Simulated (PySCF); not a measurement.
# C4H10OSi2 at 2 levels of theory: results, times and hardware

C4H10OSi2 (SMILES C=CO[SiH2]C=C[SiH3]) has 17 atoms, and is taken here as neutral and with spin multiplicity 1. An NMR calculation at the PBE0/pcSseg-1 level (183 basis functions) needed 23 s in PySCF, on 1 thread of an Arm Neoverse V2.

Neighbour distances include: Si–O 1.63 Å, Si–C 1.87 to 1.88 Å, C–O 1.34 Å, C–C 1.32 to 1.33 Å. NMR calculations with field gradients, run with PySCF 2.14.0 (with in-house routines). Settings: density fitting. Each one ran with 1 thread of an Arm Neoverse V2.
- B3LYP (3-21G, 91 functions; continuum solvent, acetone): 11 s; mean C shielding 86.2 ppm, mean H shielding 27.84 ppm, HOMO–LUMO gap 5.80 eV
- PBE0 (pcSseg-1, 183 functions): 23 s; mean C shielding 45.8 ppm, mean H shielding 26.38 ppm, HOMO–LUMO gap 6.00 eV

No cost ratio is given, since the runs differ in settings.

Each time is the wall time of a single run on a shared host, where other jobs can slow it. Results belong to these settings; their convergence is not shown here.
